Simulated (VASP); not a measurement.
# How long does r²SCAN take for Mo3Zn?

The system is a crystal of composition Mo3Zn. A relaxation of cell and atoms at the r²SCAN level (4 atoms, 6×6×6 k mesh) finished in 11 min in VASP, with 1 MPI rank on an AMD EPYC (Zen 5).

Starting cell: 4 atoms, space group Fm-3m, edges of 4.527 Å, angles of 60°, 16.40 Å³ per atom. Relaxations of cell and atoms, run with VASP 6.6.1. Settings: a 6×6×6 k mesh; no spin polarisation. Each one ran with 1 MPI rank on an AMD EPYC (Zen 5).
- PBE (plane waves to 500 eV with PAW (Mo_sv, Zn)): 2.0 min; relaxed volume 15.44 Å³/atom, no gap
- r²SCAN (plane waves to 550 eV with PAW (Mo_sv, Zn)): 11 min; relaxed volume 15.24 Å³/atom, no gap

No ratio is drawn from the two times, since the runs differ in settings. The time of r²SCAN includes a first relaxation with PBE, which took 89 s.

Each step of the r²SCAN run was launched with `mpirun -np 1 vasp_std > vasp.out`.

Each time is the wall time of a single run on a shared host, where other jobs can slow it. The results hold for the settings shown, and need not be converged.
